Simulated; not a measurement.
# Timings for AlSi2H3Cl2: HF and r²SCAN

AlSi2H3Cl2 (SMILES [Cl][AlH-]1[SiH2][Si+]1Cl) has 8 atoms, and is taken here as neutral and with spin multiplicity 1. A run at the r²SCAN-D4/def2-SVP level (105 basis functions) needed 2.4 s, on 2 threads of an Intel Xeon Platinum 8259CL (Cascade Lake). Every run below took under ten seconds.

Neighbour distances include: Si–Cl 2.09 Å, Al–Cl 2.04 Å, Si–Si 2.32 Å, Al–Si 2.47 to 2.57 Å. Single points, computed with an electronic-structure code. Each one ran with 2 threads of an Intel Xeon Platinum 8259CL (Cascade Lake).

| Method | Basis | Energy (hartree) | HOMO–LUMO gap (eV) | Wall time | Notes |
| --- | --- | --- | --- | --- | --- |
| r²SCAN-D4 | def2-SVP (105 functions) | −1742.98950 | 1.72 | 2.4 s | no search from other starts |
| HF | STO-3G (48 functions) | −1721.18613 | – | 0.38 s |  |

No ratio is drawn from the two times, since the runs differ in settings.

The r²SCAN-D4/def2-SVP run was launched with `dft run input.yaml --threads 2 --pin off --max-ram 4350MiB --events-out events.jsonl --progress --plain --runs-dir runs`.

Times are wall-clock times, each measured once on a shared host, where other jobs can slow it. The program was a development build of December 2026, and later builds may differ in speed. Unless noted, its times include a search for a lower state from other starts. Results belong to these settings; their convergence is not shown here.
